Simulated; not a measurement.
# SiH2SeS: results and run times by method

SiH2SeS (SMILES [SiH2]=S=[Se]) has 5 atoms, and is taken here as neutral and with spin multiplicity 1. A run at the r²SCAN-D4/def2-SVP level (78 basis functions) took 1.9 s, on 2 threads of an Intel Xeon at 2.5 GHz (Skylake/Cascade Lake). Every run below took under ten seconds.

Neighbour distances: Se–S 2.17 Å, Si–S 2.07 Å, Si–H 1.45 Å. Single points, run with an electronic-structure code. Each one ran with 2 threads of an Intel Xeon at 2.5 GHz (Skylake/Cascade Lake).
- r²SCAN-D4 (def2-SVP, 78 functions; no search from other starts): 1.9 s; energy −3089.83897 hartree
- HF (STO-3G, 38 functions): 0.49 s; energy −3053.40653 hartree

No cost ratio is given, since the runs differ in settings.

The r²SCAN-D4/def2-SVP run was launched with `dft run input.yaml --threads 2 --pin off --max-ram 4350MiB --events-out events.jsonl --progress --plain --runs-dir runs`.

Each time is the wall time of a single run on a host shared with other jobs, which makes it rough. The times of the program are those of a development build of December 2026. Unless noted, its times include a search for a lower state from other starts. Results belong to these settings; their convergence is not shown here.
